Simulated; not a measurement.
# The cost of calculations on SiO2

The system is a crystal of composition SiO2. A run at the r²SCAN level (12 atoms, 6×3×6 k mesh) took 1.8 min, on 1 thread of an Arm Neoverse V2. Every run below took under five minutes.

Cell: 12 atoms, space group P2_1, edges of 5.187, 8.465 and 5.227 Å, angles of 90°, 119.2° and 90°, 16.69 Å³ per atom. Single point with forces, stress, populations, fields on a grid and field gradients, run with an electronic-structure code. Settings: plane waves to 500 eV with PAW; a 6×3×6 k mesh; no spin polarisation. r²SCAN took 1.8 min on 1 thread of an Arm Neoverse V2. Result: gap 6.05 eV, pressure −5.0 GPa, largest force 0.196 eV/Å.

Another cell: 12 atoms, space group P2_1, edges of 4.947, 8.207 and 5.022 Å, angles of 90°, 118.4° and 90°, 14.95 Å³ per atom. Single point with forces, stress, populations and field gradients, run with an electronic-structure code. Settings: plane waves to 420 eV with PAW; a 5×3×5 k mesh; no spin polarisation. PBE took 15 s on 1 thread of an Intel Xeon Platinum 8488C (Sapphire Rapids). Result: gap 5.58 eV, pressure −0.4 GPa, largest force 0.121 eV/Å.

The r²SCAN run was launched with `dft run input.yaml --threads 1 --pin off --max-ram 3072MiB --backend cpu --events-out ev --progress --plain --runs-dir out`.

Times are wall-clock times, each measured once on a host shared with other jobs, which makes it rough. The program was a development build of December 2026, and later builds may differ in speed. Gaps are read on the k mesh, which can miss the band edges. Results belong to these settings; their convergence is not shown here.
